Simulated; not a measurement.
# How long does CCSD(T) take for C4H5BrO2?

C4H5BrO2 (SMILES C=C(CBr)C(=O)O) has 12 atoms, and is taken here as neutral and with spin multiplicity 1. A run at the CCSD(T)/def2-SVP level (141 basis functions) took 30 s, on 4 threads of an Arm Neoverse V2. Every run below took under a minute.

Neighbour distances include: C–Br 1.98 Å, C–O 1.22 to 1.36 Å, C–C 1.35 to 1.50 Å, O–H 0.98 Å. Single points, run with an electronic-structure code. Each run used 4 threads of an Arm Neoverse V2.

| Method | Basis | Energy (hartree) | Correlation energy (hartree) | Wall time | Notes |
| --- | --- | --- | --- | --- | --- |
| MP2 | def2-TZVPP (304 functions) | −2878.03175 | −1.38586 | 7.8 s | 15 frozen orbitals |
| CCSD(T) | def2-SVP (141 functions) | −2877.17676 | −1.20167 | 30 s | 15 frozen orbitals |

No cost ratio is given, since the runs differ in settings.

Another geometry was used too. Neighbour distances include: C–Br 1.94 Å, C–O 1.20 to 1.34 Å, C–C 1.33 to 1.50 Å, O–H 0.97 Å. Single point, run with an electronic-structure code. Settings: def2-SVP (141 functions); no search from other starts. r²SCAN-D4 took 1.6 s on 4 threads of an Arm Neoverse V2. Result: energy −2879.32573 hartree.

The CCSD(T)/def2-SVP run was launched with `dft run input.yaml --threads 4 --pin off --max-ram 7830MiB --events-out events.jsonl --progress --plain --runs-dir runs`.

Each time is the wall time of a single run on a shared host, where other jobs can slow it. The times of the program are those of a development build of December 2026. Unless noted, its times include a search for a lower state from other starts. Results belong to these settings; their convergence is not shown here.
